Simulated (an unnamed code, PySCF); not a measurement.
# C4H4BrF3: results and run times by method

C4H4BrF3 (SMILES CC(Br)=CC(F)(F)F) has 12 atoms, and is taken here as neutral and with spin multiplicity 1. A run at the CCSD(T)/def2-SVP level (150 basis functions) needed 66 s in the unnamed code, on 4 threads of an Arm Neoverse V1.

Neighbour distances: C–Br 1.91 Å, C–F 1.34 to 1.35 Å, C–C 1.34 to 1.50 Å, C–H 1.09 to 1.10 Å. Single points, computed with the unnamed code. Each one ran with 4 threads of an Arm Neoverse V1.
- MP2 (def2-TZVPP, 321 functions; 16 frozen orbitals): 13 s; energy −3026.38012 hartree, correlation energy −1.66802 hartree
- CCSD(T) (def2-SVP, 150 functions; 16 frozen orbitals): 66 s; energy −3025.23977 hartree, correlation energy −1.38933 hartree

No ratio is drawn from the two times, since the runs differ in settings.

Another geometry was used too. Neighbour distances: C–Br 1.90 Å, C–F 1.34 Å, C–C 1.33 to 1.50 Å, C–H 1.08 to 1.09 Å. TDDFT calculation with polarisability, computed with PySCF 2.14.0 (with in-house routines). Settings: def2-SVPD (222 functions); density fitting; CAM-B3LYP (8 singlets and 3 triplets). Result: lowest singlet excitation 5.99 eV, HOMO–LUMO gap 9.21 eV.

Neighbour distances: C–Br 1.90 Å, C–F 1.34 Å, C–C 1.33 to 1.50 Å, C–H 1.08 to 1.09 Å. Single point, run with the unnamed code. Settings: def2-SVP (150 functions); no search from other starts. r²SCAN-D4 took 2.2 s on 4 threads of an Arm Neoverse V1. Result: energy −3027.63217 hartree.

The CCSD(T)/def2-SVP run was launched with `dft run input.yaml --threads 4 --pin off --max-ram 7830MiB --events-out events.jsonl --progress --plain --runs-dir runs`.

Times are wall-clock times, each measured once on a host shared with other jobs, which makes it rough. The unnamed code was a development build of December 2026, and later builds may differ in speed. Unless noted, its times include a search for a lower state from other starts. The results hold for the settings shown, and need not be converged.
